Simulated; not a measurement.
# TaCo34 at 3 levels of theory: results, times and hardware

The system is a supercell of composition TaCo34. A run at the r²SCAN level (35 atoms, 2×2×2 k mesh) took 5.0 min, on one NVIDIA H100 GPU and 2 threads of an AMD EPYC 7R13 (Zen 3). Every run below took under ten minutes.

Cell: 35 atoms, edges of 7.477, 7.477 and 8.065 Å, angles of 90°, 90° and 120°, 11.16 Å³ per atom. Single points with forces, computed with an electronic-structure code. Settings: a 2×2×2 k mesh; spin-polarised. Each run used one NVIDIA H100 GPU and 2 threads of an AMD EPYC 7R13 (Zen 3).
- LDA (plane waves to 420 eV with PAW (an earlier set)): 54 s; no gap, largest force 0.225 eV/Å, net moment 49.27 μB
- PBEsol (plane waves to 420 eV with PAW (an earlier set)): 36 s; no gap, largest force 0.097 eV/Å, net moment 51.19 μB
- r²SCAN (plane waves to 500 eV with PAW (an earlier set)): 5.0 min; no gap, largest force 0.398 eV/Å, net moment 55.64 μB

No ratio to LDA is drawn for r²SCAN, since the runs differ in settings.

Times are wall-clock times, each measured once on a host shared with other jobs, which makes it rough. Other jobs may have used the GPU too. The times of the program are those of a development build of December 2026. With spin, its times can include a search for a lower state. The 2×2×2 mesh is coarse, and a denser one would cost more. Some runs may not have reached the lowest state. The results hold for the settings shown, and need not be converged.
